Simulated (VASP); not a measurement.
# What PBE and r²SCAN cost for Rb2Hg

The system is a crystal of composition Rb2Hg. A run at the r²SCAN level (3 atoms, 10×10×10 k mesh) finished in 8.6 min in VASP, with 1 MPI rank on an AMD EPYC 9R45 (Zen 5).

Cell: 3 atoms, space group Fm-3m, edges of 6.326 Å, angles of 60°, 59.68 Å³ per atom. Single points, computed with VASP 6.6.1. Settings: plane waves to 520 eV with PAW (Hg, Rb_sv); a 10×10×10 k mesh; no spin polarisation.

| Method | Gap (eV) | Pressure (GPa) | Wall time | Hardware |
| --- | --- | --- | --- | --- |
| PBE | none | 0.0 | 88 s | 1 MPI rank, Intel Xeon 6975P-C (Granite Rapids) |
| PBEsol | none | −0.5 | 3.5 min | 1 MPI rank, AMD EPYC 9R45 (Zen 5) |
| r²SCAN | none | −0.3 | 8.6 min | 1 MPI rank, AMD EPYC 9R45 (Zen 5) |

No ratio to PBE is drawn for r²SCAN, since the runs differ in hardware and settings. The time of r²SCAN includes a first step with PBE, which took 86 s.

Each step of the r²SCAN run was launched with `mpirun -np 1 vasp_std > vasp.out`.

Times are wall-clock times, each measured once on a host shared with other jobs, which makes it rough. The results hold for the settings shown, and need not be converged.
